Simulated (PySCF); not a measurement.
# The cost of calculations on C2H9GeP

C2H9GeP (SMILES C[P](C)[GeH3]) has 13 atoms, and is taken here as neutral and with spin multiplicity 1. An NMR calculation at the PBE0/aug-pcSseg-1 level (216 basis functions) needed 31 s in PySCF, on 1 thread of an Arm Neoverse V1. Every run below took under a minute.

Neighbour distances: Ge–P 2.32 Å, C–P 1.86 Å, Ge–H 1.50 to 1.51 Å, C–H 1.09 Å. NMR calculations, computed with PySCF 2.14.0 (with in-house routines). Settings: density fitting. Each one ran with 1 thread of an Arm Neoverse V1.

| Method | Basis | Mean C shielding (ppm) | Mean H shielding (ppm) | HOMO–LUMO gap (eV) | Wall time | Notes |
| --- | --- | --- | --- | --- | --- | --- |
| BHandHLYP | pcSseg-0 (74 functions) | 182.0 | 31.60 | 9.07 | 5.4 s | also field gradients |
| LC-ωPBE | cc-pVDZ (118 functions) | 192.4 | 29.85 | 11.86 | 13 s | continuum solvent, chloroform |
| PBE0 | aug-pcSseg-1 (216 functions) | 173.4 | 29.54 | 6.59 | 31 s | continuum solvent, chloroform; also field gradients |

No ratio to BHandHLYP/pcSseg-0 is drawn for LC-ωPBE/cc-pVDZ or PBE0/aug-pcSseg-1, since the runs differ in settings.

Each time is the wall time of a single run on a host shared with other jobs, which makes it rough. The results hold for the settings shown, and need not be converged.
